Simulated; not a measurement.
CGeSi: results and run times by method

CGeSi has 3 atoms, and is taken here as neutral and with spin multiplicity 5, which need not be its ground state. A run at the CCSDT(Q)/cc-pVDZ level (59 basis functions) needed 58 s, on 1 thread of an Arm Neoverse V2. Every run below took under a minute.

Neighbour distances: Ge–Si 2.28 Å, Si–C 1.69 Å. Single points, computed with an electronic-structure code. Each run used 1 thread of an Arm Neoverse V2.

Method           Basis                   Energy (hartree)  Correlation energy (hartree)  Dipole (D)  Wall time  Notes
PBE              cc-pVDZ (59 functions)  −2403.79903       –                             –           5.5 s      unrestricted
r²SCAN           cc-pVDZ (59 functions)  −2404.25017       –                             0.51        17 s       unrestricted; also forces
HF               cc-pVDZ (59 functions)  −2401.92927       –                             –           2.7 s      unrestricted
B3LYP            cc-pVDZ (59 functions)  −2404.36405       –                             –           4.5 s      unrestricted
r²SCANh          cc-pVDZ (59 functions)  −2404.23799       –                             –           9.5 s      unrestricted
ωB97X-V          cc-pVDZ (59 functions)  −2404.02566       –                             –           13 s       unrestricted
B2PLYP           cc-pVDZ (59 functions)  −2403.71714       –                             –           4.9 s      20 frozen orbitals; unrestricted
MP2              6-31G* (69 functions)   −2401.83910       −0.18526                      –           4.8 s      20 frozen orbitals; unrestricted
RPA@PBE          cc-pVDZ (59 functions)  −2402.29338       −0.42407                      –           8.5 s      20 frozen orbitals; unrestricted
MRCISD+Q(12,11)  cc-pVDZ (59 functions)  −2402.18445       –                             –           33 s       frozen core; restricted open-shell
CCSD             cc-pVDZ (59 functions)  −2402.18513       −0.25587                      –           26 s       15 frozen orbitals; unrestricted
CCSD(T)          cc-pVDZ (59 functions)  −2402.18130       −0.25203                      –           22 s       20 frozen orbitals; unrestricted; also forces
CCSDT            6-31G (51 functions)    −2401.71200       −0.18352                      –           40 s       20 frozen orbitals; restricted open-shell
CCSDT(Q)         cc-pVDZ (59 functions)  −2402.18657       −0.25730                      –           58 s       20 frozen orbitals; unrestricted

No ratio to PBE/cc-pVDZ is drawn for the higher levels, because of different settings or searches for a lower state. ⟨S²⟩ of the unrestricted determinant reaches 6.37, against 6.00 for a pure spin state. CCSDT(Q)/cc-pVDZ lies 5.27 millihartree below CCSD(T)/cc-pVDZ. The T1 diagnostic reaches 0.069, so coupled cluster is less dependable here than usual.

The CCSDT(Q)/cc-pVDZ run was launched with:
    dft run in.yaml --threads 1 --pin off --events-out ev --progress --plain --max-ram 2393MiB

Each time is the wall time of a single run on a host shared with other jobs, which makes it rough. The program was a development build of December 2026, and later builds may differ in speed. Unless noted, its times include a search for a lower state from other starts. Results belong to these settings; their convergence is not shown here.
